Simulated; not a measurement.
The cost of calculations on SiN2H5OF

SiN2H5OF (SMILES N[Si](N)(O)F) has 10 atoms, and is taken here as neutral and with spin multiplicity 3, which need not be its ground state. A run at the CCSD(T)/cc-pVDZ level (99 basis functions) needed 3.9 min, on 1 thread of an Arm Neoverse V2. Every run below took under five minutes.

Neighbour distances include: Si–F 1.60 Å, Si–O 1.64 Å, Si–N 1.68 to 1.69 Å, O–H 0.96 Å. Single points, run with an electronic-structure code. Settings: cc-pVDZ (99 functions); unrestricted. Each one ran with 1 thread of an Arm Neoverse V2.

Method    Energy (hartree)  Correlation energy (hartree)  Wall time  Notes
PBE       −576.54367        –                             35 s
revPBE    −576.83959        –                             36 s
r²SCAN    −576.83655        –                             85 s
HF        −574.99103        –                             16 s
B3LYP     −577.01006        –                             56 s
PBE0      −576.57033        –                             31 s
ωB97M-V   −576.87797        –                             3.7 min
PBE-QIDH  −576.37036        –                             43 s       9 frozen orbitals
MP2       −575.77146        −0.78043                      14 s       9 frozen orbitals
RPA@PBE   −576.16788        −1.31981                      59 s       9 frozen orbitals
CCSD(T)   −575.82607        −0.83504                      3.9 min    9 frozen orbitals

No ratio to PBE is drawn for the higher levels, because of different settings or searches for a lower state. MP2 gives 93 % of the correlation energy of CCSD(T).

The CCSD(T) run was launched with:
    dft run in.yaml --threads 1 --pin off --max-ram 3480MiB --events-out events.jsonl --progress --plain --runs-dir runs

Times are wall-clock times, each measured once on a shared host, where other jobs can slow it. The program was a development build of December 2026, and later builds may differ in speed. Unless noted, its times include a search for a lower state from other starts. Results belong to these settings; their convergence is not shown here.
